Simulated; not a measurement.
# Timings for C5H6O2: r²SCAN, CCSD(T) and more

C5H6O2 (SMILES C=CC1OC1C=O) has 13 atoms, and is taken here as neutral and with spin multiplicity 1. A run at the CCSD(T)/def2-SVP level (128 basis functions) needed 54 s, on 2 threads of an Intel Xeon at 2.5 GHz (Skylake/Cascade Lake). Every run below took under a minute.

Neighbour distances: C–O 1.21 to 1.43 Å, C–C 1.34 to 1.50 Å, C–H 1.09 to 1.12 Å. Single points, computed with an electronic-structure code. Each one ran with 2 threads of an Intel Xeon at 2.5 GHz (Skylake/Cascade Lake).

| Method | Basis | Energy (hartree) | Correlation energy (hartree) | Wall time | Notes |
| --- | --- | --- | --- | --- | --- |
| MP2 | def2-TZVPP (301 functions) | −343.87137 | −1.26118 | 35 s | 7 frozen orbitals |
| CCSD(T) | def2-SVP (128 functions) | −343.31870 | −1.10701 | 54 s | 7 frozen orbitals |

No ratio is drawn from the two times, since the runs differ in settings.

Another geometry was used too. Neighbour distances: C–O 1.20 to 1.40 Å, C–C 1.32 to 1.49 Å, C–H 1.08 to 1.11 Å. Single point, computed with an electronic-structure code. Settings: def2-SVP (128 functions); no search from other starts. r²SCAN-D4 took 5.1 s on 2 threads of an Intel Xeon at 2.5 GHz (Skylake/Cascade Lake). Result: energy −344.05817 hartree, HOMO–LUMO gap 4.07 eV.

The CCSD(T)/def2-SVP run was launched with `dft run input.yaml --threads 2 --pin off --max-ram 5220MiB --events-out events.jsonl --progress --plain --runs-dir runs`.

Times are wall-clock times, each measured once on a shared host, where other jobs can slow it. The program was a development build of December 2026, and later builds may differ in speed. Unless noted, its times include a search for a lower state from other starts. Results belong to these settings; their convergence is not shown here.
